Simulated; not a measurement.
# CH3Cl3FNW at 11 levels of theory: results, times and hardware

CH3Cl3FNW (SMILES C[N]=[W]([F])([Cl])([Cl])[Cl]) has 10 atoms, and is taken here as neutral and with spin multiplicity 1. A run at the CCSD(T)/def2-TZVPP level (317 basis functions) finished in 21 s, on one NVIDIA H100 GPU and 2 threads of an AMD EPYC 7R13 (Zen 3).

Neighbour distances include: W–Cl 2.30 Å, W–F 1.87 Å, W–N 1.70 Å, C–N 1.41 Å. Single points, run with an electronic-structure code. Settings: core potential. Hardware for each run: one NVIDIA H100 GPU and 2 threads of an AMD EPYC 7R13 (Zen 3).

| Method | Basis | Energy (hartree) | Correlation energy (hartree) | HOMO–LUMO gap (eV) | Dipole (D) | Wall time | Notes |
| --- | --- | --- | --- | --- | --- | --- | --- |
| BLYP-D4 | def2-TZVPP (317 functions) | −1642.55090 | – | 2.71 | – | 3.6 s |  |
| revPBE-D4 | def2-TZVPP (317 functions) | −1642.37281 | – | 2.77 | – | 5.5 s |  |
| B97M-V | def2-TZVPP (317 functions) | −1642.18041 | – | 3.20 | – | 4.6 s |  |
| r²SCAN-D4 | def2-TZVPP (317 functions) | −1642.44508 | – | 3.09 | 3.87 | 4.1 s | also forces |
| BHLYP-D4 | def2-TZVPP (317 functions) | −1642.33888 | – | 6.84 | – | 8.0 s |  |
| HSE06-D4 | def2-TZVPP (317 functions) | −1641.87926 | – | 3.98 | – | 10 s |  |
| PBE0-D4 | def2-TZVPP (317 functions) | −1641.91195 | – | 4.75 | – | 4.3 s |  |
| B2PLYP | def2-TZVPP (317 functions) | −1641.94426 | – | – | – | 14 s | 18 frozen orbitals |
| MP2 | def2-QZVPP (552 functions) | −1640.64866 | −1.89340 | – | – | 7.0 s | 18 frozen orbitals |
| RPA@PBE | def2-TZVPP (317 functions) | −1641.17606 | −2.58575 | – | – | 8.0 s | 18 frozen orbitals |
| CCSD(T) | def2-TZVPP (317 functions) | −1640.51011 | −1.80329 | – | – | 21 s | 18 frozen orbitals |

No ratio to BLYP-D4/def2-TZVPP is drawn for the higher levels, because of different settings or a GPU on a shared host.

The CCSD(T)/def2-TZVPP run was launched with `dft run in.yaml --threads 2 --pin off --events-out ev --progress --plain --max-ram 32768MiB --backend cuda --devices 0, --max-vram 18GiB`.

Times are wall-clock times, each measured once on a host shared with other jobs, which makes it rough. Other jobs may have used the GPU too. The times of the program are those of a development build of December 2026. Unless noted, its times include a search for a lower state from other starts. The results hold for the settings shown, and need not be converged.
